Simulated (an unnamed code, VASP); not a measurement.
# Cr2O2Cl2 at 4 levels of theory: results, times and hardware

The system is a slab of composition Cr2O2Cl2. A run at the HSE06 level (6 atoms, 6×6×1 k mesh) finished in VASP, with 4 MPI ranks on an Intel Xeon 6975P-C (Granite Rapids).

Starting cell: 6 atoms, edges of 3.218, 3.894 and 36.225 Å, angles of 90°. Relaxations of the atoms and part of the cell, computed with the unnamed code. Further output: populations. Settings: an 8×8×1 k mesh; spin-polarised. Each run used 2 threads of an Intel Xeon Platinum 8488C (Sapphire Rapids).

| Method | Basis | Gap (eV) | Net moment (μB) | Wall time | Notes |
| --- | --- | --- | --- | --- | --- |
| LDA | PAW, 420 eV | 0.51 | 6.00 | 3.8 min |  |
| PBE | PAW, 420 eV | 0.75 | 6.00 | 3.0 min | also fields on a grid |
| r²SCAN | PAW, 500 eV | 1.66 | 6.00 | 4.7 min | also fields on a grid |

No ratio to PBE is drawn for r²SCAN, since the runs differ in settings.

Another structure of this composition: 6 atoms, edges of 3.190, 3.867 and 23.067 Å, angles of 90°. Single points with forces, stress, populations and fields on a grid, run with VASP 6.6.1. Settings: plane waves to 520 eV with PAW (Cl, Cr_pv, O); spin-polarised. Each run used 4 MPI ranks on an Intel Xeon 6975P-C (Granite Rapids).

| Method | k mesh | Gap (eV) | Largest force (eV/Å) | Net moment (μB) | Notes |
| --- | --- | --- | --- | --- | --- |
| PBE | 14×12×1 | 0.71 | 0.001 | 6.00 |  |
| HSE06 | 6×6×1 | 3.35 | 0.293 | 6.00 | PRECFOCK = Fast |

Each step of the HSE06 run was launched with `mpirun -np 4 vasp_std > vasp.out`.

Times are wall-clock times, each measured once on a host shared with other jobs, which makes it rough. The times of the unnamed code are those of a development build of December 2026. With spin, its times can include a search for a lower state. Gaps lie between the cell's highest filled and lowest empty level on the k mesh. Some runs may not have reached the lowest state. Results belong to these settings; their convergence is not shown here.
